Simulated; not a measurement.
# What HF and r²SCAN cost for C2H6BKO

C2H6BKO has 11 atoms, and is taken here as neutral and with spin multiplicity 1. A run at the r²SCAN-D4/def2-SVP level (110 basis functions) finished in 5.7 s, on 2 threads of an AMD EPYC (Zen 3). Every run below took under ten seconds.

Neighbour distances include: K–O 2.21 Å, K–C 2.77 to 3.18 Å, K–B 2.81 Å, C–O 1.23 Å. Single points, run with an electronic-structure code. Each run used 2 threads of an AMD EPYC (Zen 3).

| Method | Basis | Energy (hartree) | Wall time | Notes |
| --- | --- | --- | --- | --- |
| r²SCAN-D4 | def2-SVP (110 functions) | −779.47974 | 5.7 s | no search from other starts |
| HF | STO-3G (39 functions) | −769.58349 | 0.95 s |  |

No ratio is drawn from the two times, since the runs differ in settings.

The r²SCAN-D4/def2-SVP run was launched with `dft run input.yaml --threads 2 --pin off --max-ram 4350MiB --events-out events.jsonl --progress --plain --runs-dir runs`.

Times are wall-clock times, each measured once on a host shared with other jobs, which makes it rough. The program was a development build of December 2026, and later builds may differ in speed. Unless noted, its times include a search for a lower state from other starts. Results belong to these settings; their convergence is not shown here.
